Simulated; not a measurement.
# Si2H2TeF: results and run times by method

Si2H2TeF (SMILES F[SiH]1[Si+]=[TeH]1) has 6 atoms, and is taken here with a charge of +1 and with spin multiplicity 1. A run at the r²SCAN-D4/def2-SVP level (86 basis functions) finished in 1.3 s, on 1 thread of an Intel Xeon 6975P-C (Granite Rapids). Every run below took under ten seconds.

Neighbour distances include: Si–Te 2.70 to 2.76 Å, Si–Si 2.34 Å, Si–F 1.61 Å, Te–H 1.63 Å. Single points, computed with an electronic-structure code. Each one ran with 1 thread of an Intel Xeon 6975P-C (Granite Rapids).

| Method | Basis | Energy (hartree) | HOMO–LUMO gap (eV) | Wall time | Notes |
| --- | --- | --- | --- | --- | --- |
| r²SCAN-D4 | def2-SVP (86 functions) | −947.51619 | 1.56 | 1.3 s | no search from other starts; core potential |
| HF | STO-3G (52 functions) | −7217.34793 | – | 0.42 s |  |

No cost ratio is given, since the runs differ in settings.

The r²SCAN-D4/def2-SVP run was launched with `dft run input.yaml --threads 1 --pin off --max-ram 2610MiB --events-out events.jsonl --progress --plain --runs-dir runs`.

Times are wall-clock times, each measured once on a host shared with other jobs, which makes it rough. The times of the program are those of a development build of December 2026. Unless noted, its times include a search for a lower state from other starts. Results belong to these settings; their convergence is not shown here.
